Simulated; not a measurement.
# C3H13BO4Si at 8 levels of theory: results, times and hardware

C3H13BO4Si has 22 atoms, and is taken here as neutral and with spin multiplicity 1. A run at the CCSD(T)/def2-TZVPP level took 26 s, on one NVIDIA H100 GPU and 4 threads of an AMD EPYC 7R13 (Zen 3). Every run below took under a minute.

Neighbour distances include: Si–O 1.70 Å, C–O 1.39 to 1.40 Å, B–O 1.39 to 1.58 Å, Si–H 1.49 Å. The geometry comes from a search for a transition state. Single points, run with an electronic-structure code. Settings: def2-TZVPP. Hardware for each run: one NVIDIA H100 GPU and 4 threads of an AMD EPYC 7R13 (Zen 3).

| Method | Energy (hartree) | Dipole (D) | Wall time | Notes |
| --- | --- | --- | --- | --- |
| PBE-D4 | −737.01954 | 1.47 | 2.2 s | also forces |
| r²SCAN-D4 | −737.43068 | 1.52 | 2.3 s | also forces |
| B3LYP-D4 | −737.75632 | 1.53 | 2.4 s | also forces |
| PBE0-D4 | −737.07473 | 1.52 | 2.2 s | also forces |
| ωB97M-V | −737.49538 | 1.55 | 3.4 s | also forces |
| PBE-QIDH | −736.92087 | – | 3.5 s |  |
| MP2 | −736.27618 | – | 2.0 s |  |
| CCSD(T) | −736.40787 | – | 26 s |  |

No ratio to PBE-D4 is drawn for the higher levels, because of different settings or a GPU on a shared host.

Times are wall-clock times, each measured once on a host shared with other jobs, which makes it rough. Other jobs may have used the GPU too. The times of the program are those of a development build of December 2026. Unless noted, its times include a search for a lower state from other starts. The results hold for the settings shown, and need not be converged.
